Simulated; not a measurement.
# C2H2Br: results and run times by method

C2H2Br has 5 atoms, and is taken here with a charge of −1 and with spin multiplicity 1. A run at the CCSD(T)/def2-TZVPPD level (165 basis functions) needed 82 s, on 2 threads of an Arm Neoverse V1.

Neighbour distances: C–Br 1.79 to 1.97 Å, C–H 1.10 Å. Single points, run with an electronic-structure code. Settings: def2-TZVPPD (165 functions). Each one ran with 2 threads of an Arm Neoverse V1.
- PBE-D4: 4.5 s; energy −2650.86054 hartree
- r²SCAN-D4: 7.5 s; energy −2651.27216 hartree
- B3LYP-D4: 6.0 s; energy −2651.37364 hartree
- PBE0-D4: 8.5 s; energy −2650.93707 hartree, HOMO–LUMO gap 2.47 eV
- ωB97M-V: 27 s; energy −2651.14826 hartree
- CCSD(T) (11 frozen orbitals): 82 s; energy −2649.71319 hartree, correlation energy −0.67388 hartree

At the same numerical settings on the same kind of machine, ωB97M-V took about 3.6 times as long as r²SCAN-D4, and CCSD(T) about 11 times. No ratio to r²SCAN-D4 is drawn for B3LYP-D4 or PBE0-D4, because of possibly different loads on the hosts. The highest filled level lies above zero in at least one run, where the extra charge is then held only by the finite basis.

The CCSD(T) run was launched with `dft run in.yaml --threads 2 --pin off --events-out ev --progress --plain --max-ram 4352MiB`.

Each time is the wall time of a single run on a host shared with other jobs, which makes it rough. The times of the program are those of a development build of December 2026. Unless noted, its times include a search for a lower state from other starts. The results hold for the settings shown, and need not be converged.
